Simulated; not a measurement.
# The cost of calculations on Tl

The system is a periodic cell of composition Tl. A run at the HSE06 level (1 atom, 1×1×1 k mesh) finished in 15 s, on 4 threads of an Arm Neoverse V2. Every run below took under a minute.

Cell: 1 atom, edges of 14.000, 14.400 and 14.800 Å, angles of 90°. Single points, computed with an electronic-structure code. Settings: plane waves to 420 eV with PAW (another set); a 1×1×1 k mesh; spin-polarised; symmetry off. Each one ran with 4 threads of an Arm Neoverse V2.

| Method | Gap (eV) | Net moment (μB) | Wall time |
| --- | --- | --- | --- |
| PBE | 0.17 | 1.00 | 47 s |
| HSE06 | 0.89 | 1.00 | 15 s |
| PBE0 | 1.62 | 1.00 | 16 s |

No ratio to PBE is drawn for HSE06 or PBE0, because of searches for a lower state. From PBE to HSE06 the gap goes from 0.17 to 0.89 eV.

The HSE06 run was launched with `dft run input.yaml --threads 4 --pin off --max-ram 10240MiB --backend cpu --events-out ev --progress --plain --runs-dir out`.

Each time is the wall time of a single run on a host shared with other jobs, which makes it rough. The times of the program are those of a development build of December 2026. With spin, its times can include a search for a lower state. Gaps lie between the cell's highest filled and lowest empty level on the k mesh. Results belong to these settings; their convergence is not shown here.
